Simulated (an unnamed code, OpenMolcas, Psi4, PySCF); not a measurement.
# Timings for CH2FI: PBE, CCSD(T) and more

CH2FI (SMILES FCI) has 5 atoms, and is taken here as neutral and with spin multiplicity 1. A run at the CCSD(T)/def2-SVP level (64 basis functions) finished in 9.0 s in the unnamed code, on 1 thread of an Arm Neoverse V1.

Neighbour distances: C–I 2.14 Å, C–F 1.35 Å, C–H 1.09 Å. Single points, computed with the unnamed code. Settings: def2-SVP (64 functions); core potential. Hardware for each run: 1 thread of an Arm Neoverse V1.

| Method | Energy (hartree) | Correlation energy (hartree) | HOMO–LUMO gap (eV) | Wall time | Notes |
| --- | --- | --- | --- | --- | --- |
| PBE | −436.56534 | – | 4.48 | 3.9 s |  |
| revPBE | −436.72208 | – | 4.51 | 3.9 s |  |
| r²SCAN | −436.77225 | – | 4.96 | 7.8 s |  |
| HF | −434.98985 | – | 12.83 | 1.5 s |  |
| B3LYP | −436.81980 | – | 6.10 | 5.1 s |  |
| HSE06 | −436.58799 | – | 5.82 | 5.4 s |  |
| ωB97M-V | −436.65526 | – | 10.86 | 47 s |  |
| B2PLYP | −436.32109 | – | – | 6.6 s | 6 frozen orbitals |
| MP2 | −435.43434 | −0.44449 | – | 1.7 s | 6 frozen orbitals |
| RPA@PBE | −435.65007 | −0.68715 | – | 6.9 s | 6 frozen orbitals |
| CCSD(T) | −435.46756 | −0.47771 | – | 9.0 s | 6 frozen orbitals |

On like hardware and at like settings, B2PLYP took about 1.7 times as long as PBE, MP2 about 0.43 times and RPA@PBE about 1.8 times. A ratio under one can come from fewer iterations or a quieter host. No ratio to PBE is drawn for r²SCAN or CCSD(T), since the runs differ in settings. MP2 gives 93 % of the correlation energy of CCSD(T).

The geometry is the same as above. Single points, run with Psi4 1.11. Settings: def2-SVP (64 functions); core potential.

| Method | Energy (hartree) | Correlation energy (hartree) | HOMO–LUMO gap (eV) | Dipole (D) | Hardware | Notes |
| --- | --- | --- | --- | --- | --- | --- |
| PBE | −436.56534 | – | 4.48 | 1.54 | 1 thread, Intel Xeon Platinum 8488C (Sapphire Rapids) | also forces |
| r²SCAN | −436.77201 | – | 4.96 | 1.68 | 1 thread, Intel Xeon Platinum 8488C (Sapphire Rapids) | also forces |
| HF | −434.98985 | – | 12.83 | 1.93 | 1 thread, Intel Xeon at 2.5 GHz (Skylake/Cascade Lake) | also forces |
| B3LYP | −436.81980 | – | 6.10 | 1.61 | 1 thread, Intel Xeon Platinum 8488C (Sapphire Rapids) |  |
| DSD-PBEP86 | −435.98290 | – | – | – | 1 thread, AMD EPYC 7R43 (Zen 3) | 6 frozen orbitals; density fitting for correlation |
| MP2 | −435.43434 | −0.44449 | – | – | 1 thread, Intel Xeon at 2.5 GHz (Skylake/Cascade Lake) | 6 frozen orbitals |
| MP3 | −435.45108 | −0.46123 | – | – | 1 thread, AMD EPYC 7R43 (Zen 3) | 6 frozen orbitals |
| CCSD(T) | −435.46756 | −0.47771 | – | – | 1 thread, Intel Xeon at 2.5 GHz (Skylake/Cascade Lake) | 6 frozen orbitals |

MP2 gives 93 % of the correlation energy of CCSD(T).

The geometry is the same as above. Single points, computed with PySCF 2.14.0.

| Method | Basis | Energy (hartree) | Correlation energy (hartree) | HOMO–LUMO gap (eV) | Dipole (D) | Hardware | Notes |
| --- | --- | --- | --- | --- | --- | --- | --- |
| PBE | def2-SVP (64 functions) | −436.56534 | – | 4.48 | 1.54 | 1 thread, Arm Neoverse V1 | core potential |
| r²SCAN | def2-SVP (64 functions) | −436.77225 | – | 4.96 | 1.68 | 1 thread, Arm Neoverse V1 | core potential |
| HF | def2-SVP (64 functions) | −434.98985 | – | 12.83 | 1.93 | 1 thread, Intel Xeon at 2.5 GHz (Skylake/Cascade Lake) | core potential; also forces |
| PBE0 | def2-SVP (64 functions) | −436.59555 | – | 6.60 | 1.66 | 1 thread, Arm Neoverse V1 | core potential |
| B2PLYP | def2-SVP (64 functions) | −436.32109 | – | – | – | 1 thread, Arm Neoverse V1 | 6 frozen orbitals; core potential |
| MP2 | 6-311G* (111 functions) | −7055.87581 | −0.55538 | – | – | 1 thread, Arm Neoverse V1 | 20 frozen orbitals; Cartesian functions; also forces |
| CCSD(T) | def2-SVP (64 functions) | −435.46756 | −0.47771 | – | – | 1 thread, Arm Neoverse V1 | 6 frozen orbitals; core potential |

The geometry is the same as above. Single points, computed with OpenMolcas 26.06. Settings: def2-SVP (64 functions); core potential. Each run used 1 thread of an Arm Neoverse V1.

| Method | Energy (hartree) | Correlation energy (hartree) | HOMO–LUMO gap (eV) | Dipole (D) | Notes |
| --- | --- | --- | --- | --- | --- |
| PBE | −436.56534 | – | 4.48 | 1.54 | also forces |
| r²SCAN | −436.77224 | – | 4.96 | 1.68 | also forces |
| HF | −434.98985 | – | 12.83 | 1.93 | also forces |
| B3LYP | −436.81980 | – | 6.10 | 1.61 | also forces |
| B2PLYP | −436.32109 | – | – | – | 6 frozen orbitals |
| MP2 | −435.43434 | −0.44449 | – | – | 6 frozen orbitals |
| CCSD(T) | −435.46756 | −0.47771 | – | – | 6 frozen orbitals |

MP2 gives 93 % of the correlation energy of CCSD(T).

The CCSD(T)/def2-SVP (unnamed code) run was launched with `dft run run.yaml --threads 1 --pin off --max-ram 3480MiB --events-out events.jsonl --progress --plain --runs-dir runs`.

Times are wall-clock times, each measured once on a host shared with other jobs, which makes it rough. The times of the unnamed code are those of a development build of December 2026. Unless noted, its times include a search for a lower state from other starts. Results belong to these settings; their convergence is not shown here.
